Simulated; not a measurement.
C5H9ClO: results and run times by method

C5H9ClO (SMILES O=CCCCCCl) has 16 atoms, and is taken here as neutral and with spin multiplicity 1. A run at the r²SCAN-D4/def2-SVP level (147 basis functions) needed 1.7 s, on 4 threads of an Arm Neoverse V2. Every run below took under ten seconds.

Neighbour distances: C–Cl 1.79 Å, C–O 1.20 Å, C–C 1.50 to 1.53 Å, C–H 1.09 to 1.11 Å. Single points, computed with an electronic-structure code. Each run used 4 threads of an Arm Neoverse V2.

Method     Basis                     Energy (hartree)  Wall time  Notes
r²SCAN-D4  def2-SVP (147 functions)  −730.83214        1.7 s      no search from other starts
HF         STO-3G (48 functions)     −720.68175        0.18 s

No cost ratio is given, since the runs differ in settings.

The r²SCAN-D4/def2-SVP run was launched with:
    dft run input.yaml --threads 4 --pin off --max-ram 7830MiB --events-out events.jsonl --progress --plain --runs-dir runs

Each time is the wall time of a single run on a host shared with other jobs, which makes it rough. The program was a development build of December 2026, and later builds may differ in speed. Unless noted, its times include a search for a lower state from other starts. Results belong to these settings; their convergence is not shown here.
